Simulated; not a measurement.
# Timings for C3H8BBr: r²SCAN, CCSD(T) and more

C3H8BBr (SMILES BC(C)CBr) has 13 atoms, and is taken here as neutral and with spin multiplicity 1. A run at the CCSD(T)/def2-SVP level (128 basis functions) took 58 s, on 2 threads of an AMD EPYC (Zen 3). Every run below took under a minute.

Neighbour distances include: C–Br 1.98 Å, C–C 1.52 to 1.53 Å, B–C 1.57 Å, C–H 1.10 to 1.12 Å. Single points, run with an electronic-structure code. Hardware for each run: 2 threads of an AMD EPYC (Zen 3).

| Method | Basis | Energy (hartree) | Correlation energy (hartree) | Wall time | Notes |
| --- | --- | --- | --- | --- | --- |
| MP2 | def2-TZVPP (284 functions) | −2716.29839 | −0.90430 | 24 s | 13 frozen orbitals |
| CCSD(T) | def2-SVP (128 functions) | −2715.74778 | −0.82428 | 58 s | 13 frozen orbitals |

No cost ratio is given, since the runs differ in settings.

Another geometry was used too. Neighbour distances include: C–Br 1.97 Å, C–C 1.52 to 1.53 Å, B–C 1.58 Å, C–H 1.09 to 1.10 Å. Single point, run with an electronic-structure code. Settings: def2-SVP (128 functions); no search from other starts. r²SCAN-D4 took 5.4 s on 2 threads of an AMD EPYC (Zen 3). Result: energy −2717.59089 hartree, HOMO–LUMO gap 4.33 eV.

The CCSD(T)/def2-SVP run was launched with `dft run input.yaml --threads 2 --pin off --max-ram 5220MiB --events-out events.jsonl --progress --plain --runs-dir runs`.

Each time is the wall time of a single run on a shared host, where other jobs can slow it. The program was a development build of December 2026, and later builds may differ in speed. Unless noted, its times include a search for a lower state from other starts. The results hold for the settings shown, and need not be converged.
